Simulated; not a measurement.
# How long does CCSDT(Q) take for CBGe?

CBGe has 3 atoms, and is taken here with a charge of +1 and with spin multiplicity 3, which need not be its ground state. A run at the CCSDT(Q)/cc-pVDZ level (55 basis functions) took 2.1 min, on 1 thread of an Intel Xeon at 2.5 GHz.

Neighbour distances: Ge–C 1.76 Å, B–C 1.37 Å. Single points, computed with an electronic-structure code.

| Method | Basis | Energy (hartree) | Correlation energy (hartree) | Wall time | Hardware | Notes |
| --- | --- | --- | --- | --- | --- | --- |
| BLYP | cc-pVDZ (55 functions) | −2139.47063 | – | 9.0 s | 1 thread, Intel Xeon at 2.5 GHz | unrestricted |
| PBE | cc-pVDZ (55 functions) | −2139.01614 | – | 9.0 s | 1 thread, Intel Xeon at 2.5 GHz | unrestricted |
| r²SCAN | cc-pVDZ (55 functions) | −2139.36984 | – | 23 s | 1 thread, Intel Xeon at 2.5 GHz | unrestricted; also forces |
| HF | cc-pVDZ (55 functions) | −2137.45842 | – | 20 s | 1 thread, Intel Xeon at 2.5 GHz | unrestricted |
| B3LYP | cc-pVDZ (55 functions) | −2139.47122 | – | 12 s | 1 thread, Intel Xeon at 2.5 GHz | unrestricted |
| PBE0 | cc-pVDZ (55 functions) | −2139.07487 | – | 13 s | 1 thread, Intel Xeon at 2.5 GHz | unrestricted; also forces |
| r²SCAN0 | cc-pVDZ (55 functions) | −2139.34554 | – | 20 s | 1 thread, Intel Xeon at 2.5 GHz | unrestricted |
| B2PLYP | cc-pVDZ (55 functions) | −2138.94110 | – | 18 s | 1 thread, Intel Xeon at 2.5 GHz | 16 frozen orbitals; unrestricted |
| RPA@PBE | cc-pVDZ (55 functions) | −2137.79074 | −0.36435 | 15 s | 1 thread, Intel Xeon at 2.5 GHz | 16 frozen orbitals; unrestricted |
| CCSD(T) | cc-pVDZ (55 functions) | −2137.68637 | −0.22794 | 70 s | 1 thread, Intel Xeon at 2.5 GHz | 16 frozen orbitals; unrestricted; also forces |
| CCSD(T) | def2-TZVPP (110 functions) | −2137.77617 | −0.27414 | 16 s | 1 × NVIDIA H100 + 2 threads, AMD EPYC 7R13 (Zen 3) | 16 frozen orbitals; restricted open-shell |
| CCSDT(Q) | cc-pVDZ (55 functions) | −2137.68902 | −0.23059 | 2.1 min | 1 thread, Intel Xeon at 2.5 GHz | 16 frozen orbitals; unrestricted |

No ratio to PBE/cc-pVDZ is drawn for the higher levels, because of different hardware or settings or searches for a lower state. CCSDT(Q)/cc-pVDZ lies 2.65 millihartree below CCSD(T)/cc-pVDZ.

The CCSDT(Q)/cc-pVDZ run was launched with `dft run in.yaml --threads 1 --pin off --events-out ev --progress --plain --max-ram 2393MiB`.

Each time is the wall time of a single run on a shared host, where other jobs can slow it. Other jobs may have used the GPU too. The program was a development build of December 2026, and later builds may differ in speed. Unless noted, its times include a search for a lower state from other starts. Results belong to these settings; their convergence is not shown here.
